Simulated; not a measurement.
# C3H5BrO at 3 levels of theory: results, times and hardware

C3H5BrO (SMILES COC=CBr) has 10 atoms, and is taken here as neutral and with spin multiplicity 1. A run at the CCSD(T)/def2-SVP level (113 basis functions) needed 28 s, on 2 threads of an Intel Xeon at 2.5 GHz (Skylake/Cascade Lake).

Neighbour distances: C–Br 1.90 Å, C–O 1.35 to 1.41 Å, C–C 1.34 Å, C–H 1.09 to 1.11 Å. Single points, computed with an electronic-structure code. Each run used 2 threads of an Intel Xeon at 2.5 GHz (Skylake/Cascade Lake).
- MP2 (def2-TZVPP, 242 functions; 13 frozen orbitals): 18 s; energy −2764.83270 hartree, correlation energy −1.00732 hartree
- CCSD(T) (def2-SVP, 113 functions; 13 frozen orbitals): 28 s; energy −2764.17130 hartree, correlation energy −0.88403 hartree

No cost ratio is given, since the runs differ in settings.

Another geometry was used too. Neighbour distances: C–Br 1.89 Å, C–O 1.35 to 1.41 Å, C–C 1.33 Å, C–H 1.07 to 1.10 Å. Single point, computed with an electronic-structure code. Settings: def2-SVP (113 functions); no search from other starts. r²SCAN-D4 took 2.2 s on 2 threads of an Intel Xeon at 2.7 GHz. Result: energy −2766.08956 hartree.

The CCSD(T)/def2-SVP run was launched with `dft run input.yaml --threads 2 --pin off --max-ram 5220MiB --events-out events.jsonl --progress --plain --runs-dir runs`.

Times are wall-clock times, each measured once on a shared host, where other jobs can slow it. The times of the program are those of a development build of December 2026. Unless noted, its times include a search for a lower state from other starts. The results hold for the settings shown, and need not be converged.
